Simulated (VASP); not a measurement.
# The cost of calculations on FeC2N2S2

The system is a crystal of composition FeC2N2S2. A run at the r²SCAN level (7 atoms, 9×9×6 k mesh) needed 96 min in VASP, with 1 MPI rank on an Intel Xeon.

Cell: 7 atoms, space group C2/m, edges of 5.635, 5.635 and 6.168 Å, angles of 104.2°, 104.2° and 38.8°, 16.92 Å³ per atom. Single points with forces, stress and populations, run with VASP 6.6.1. Settings: spin-polarised. Each run used 1 MPI rank on an Intel Xeon.
- PBE-D3(BJ) (plane waves to 600 eV with PAW (C, Fe, N, S); 6×6×4 mesh): 6.3 min; no gap, pressure −3.0 GPa, largest force 0.884 eV/Å, net moment 4.00 μB
- r²SCAN (plane waves to 580 eV with PAW (C, Fe, N, S); 9×9×6 mesh; also field gradients): 96 min; gap 0.42 eV, pressure −2.6 GPa, largest force 1.012 eV/Å, net moment 4.00 μB

No cost ratio is given, since the runs differ in settings. The forces show that the atoms are well away from equilibrium. The time of r²SCAN includes a first step with PBE, which took 25 min.

Each step of the r²SCAN run was launched with `mpirun -np 1 vasp_std > vasp.out`.

Times are wall-clock times, each measured once on a host shared with other jobs, which makes it rough. Gaps are read on the k mesh, which can miss the band edges. The results hold for the settings shown, and need not be converged.
